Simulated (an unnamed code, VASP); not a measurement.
# Zn2SnGeP4 at 4 levels of theory: results, times and hardware

The system is a crystal of composition Zn2SnGeP4.

Starting cell: 8 atoms, space group I-4, edges of 5.530, 5.530 and 6.784 Å, angles of 114.1°, 114.1° and 90°, 21.19 Å³ per atom. Relaxations of cell and atoms, run with VASP 6.6.1. Settings: a 4×4×4 k mesh; no spin polarisation.

| Method | Basis | Relaxed volume (Å³/atom) | Gap (eV) | Wall time | Hardware |
| --- | --- | --- | --- | --- | --- |
| PBE | PAW (Ge_d, P, Sn_d, Zn), 500 eV | 21.83 | 0.94 | 7.7 min | 1 MPI rank, Intel Xeon |
| PBEsol | PAW (Ge_d, P, Sn_d, Zn), 500 eV | 20.95 | 1.04 | 17 min | 1 MPI rank, Intel Xeon Platinum 8481C (Sapphire Rapids) |
| r²SCAN | PAW (Ge_d, P, Sn_d, Zn), 550 eV | 21.19 | 1.40 | 73 min | 1 MPI rank, AMD EPYC (Zen 3) |

No ratio to PBE is drawn for r²SCAN, since the runs differ in hardware and settings. The time of r²SCAN includes a first relaxation with PBE, which took 21 min.

Another cell: 8 atoms, space group I-4, edges of 5.522, 5.522 and 6.747 Å, angles of 114.2°, 114.2° and 90°, 20.97 Å³ per atom. Single points with forces, stress and bands on a path, run with the unnamed code. Settings: plane waves to 420 eV with PAW; no spin polarisation.

| Method | k mesh | Gap (eV) | Pressure (GPa) | Largest force (eV/Å) | Hardware |
| --- | --- | --- | --- | --- | --- |
| PBEsol | 6×6×6 | 1.01 | 0.0 | 0.000 | 4 threads, Arm Neoverse V1 |
| HSE06 | 4×4×4 | 1.86 | 1.5 | 0.356 | 4 threads, Intel Xeon Platinum 8488C (Sapphire Rapids) |

The HSE06 run was launched with `dft run input.yaml --threads 4 --pin off --max-ram 10240MiB --backend cpu --events-out ev --progress --plain --runs-dir out`.

Times are wall-clock times, each measured once on a shared host, where other jobs can slow it. The unnamed code was a development build of December 2026. Gaps are read on the k mesh, which can miss the band edges. The results hold for the settings shown, and need not be converged.
